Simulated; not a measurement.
CH9GaSSi2: results and run times by method

CH9GaSSi2 has 14 atoms, and is taken here with a charge of +1 and with spin multiplicity 2. A run at the CCSD(T)/def2-TZVPP level (331 basis functions) took 50 s, on one NVIDIA H100 GPU and 2 threads of an AMD EPYC 7R13 (Zen 3). Every run below took under a minute.

Neighbour distances include: Ga–Si 2.42 Å, Si–S 2.13 to 2.16 Å, Si–C 1.88 Å, Ga–H 1.57 Å. Single points, computed with an electronic-structure code. Settings: unrestricted. Each run used one NVIDIA H100 GPU and 2 threads of an AMD EPYC 7R13 (Zen 3).

Method     Basis                       Energy (hartree)  Correlation energy (hartree)  Wall time  Notes
PBE-D4     def2-TZVPP (331 functions)  −2944.51274       –                             9.5 s
r²SCAN-D4  def2-TZVPP (331 functions)  −2945.21577       –                             11 s
B3LYP-D4   def2-TZVPP (331 functions)  −2945.46530       –                             8.0 s
PBE0-D4    def2-TZVPP (331 functions)  −2944.64719       –                             11 s
ωB97M-V    def2-TZVPP (331 functions)  −2945.10623       –                             11 s
B2PLYP     def2-TZVPP (331 functions)  −2944.53811       –                             6.5 s      25 frozen orbitals
MP2        def2-QZVPP (626 functions)  −2942.71395       −1.09459                      21 s       25 frozen orbitals
CCSD(T)    def2-TZVPP (331 functions)  −2942.46777       −0.92057                      50 s       25 frozen orbitals

No ratio to PBE-D4/def2-TZVPP is drawn for the higher levels, because of different settings or searches for a lower state.

The CCSD(T)/def2-TZVPP run was launched with:
    dft run in.yaml --threads 2 --pin off --events-out ev --progress --plain --max-ram 32768MiB --backend cuda --devices 0, --max-vram 18GiB

Each time is the wall time of a single run on a host shared with other jobs, which makes it rough. Other jobs may have used the GPU too. The times of the program are those of a development build of December 2026. Unless noted, its times include a search for a lower state from other starts. The results hold for the settings shown, and need not be converged.
